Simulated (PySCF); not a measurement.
# C5H8O2Si: results and run times by method

C5H8O2Si (SMILES CC#CCC(=O)O[SiH3]) has 16 atoms, and is taken here as neutral and with spin multiplicity 1. An NMR calculation at the PBE0/pcSseg-1 level (183 basis functions) finished in 35 s in PySCF, on 1 thread of an Arm Neoverse V1. Every run below took under a minute.

Neighbour distances include: Si–O 1.66 Å, C–O 1.20 to 1.32 Å, C–C 1.20 to 1.52 Å, Si–H 1.46 Å. NMR calculations with fields on a grid, run with PySCF 2.14.0 (with in-house routines). Settings: pcSseg-1 (183 functions); density fitting. Hardware for each run: 1 thread of an Arm Neoverse V1.

| Method | Mean C shielding (ppm) | Mean H shielding (ppm) | HOMO–LUMO gap (eV) | Wall time | Notes |
| --- | --- | --- | --- | --- | --- |
| LC-ωPBE | 113.7 | 28.55 | 12.46 | 51 s |  |
| PBE0 | 111.9 | 28.35 | 7.29 | 35 s | also field gradients |

No cost ratio is given, since the runs differ in settings.

Each time is the wall time of a single run on a shared host, where other jobs can slow it. Results belong to these settings; their convergence is not shown here.
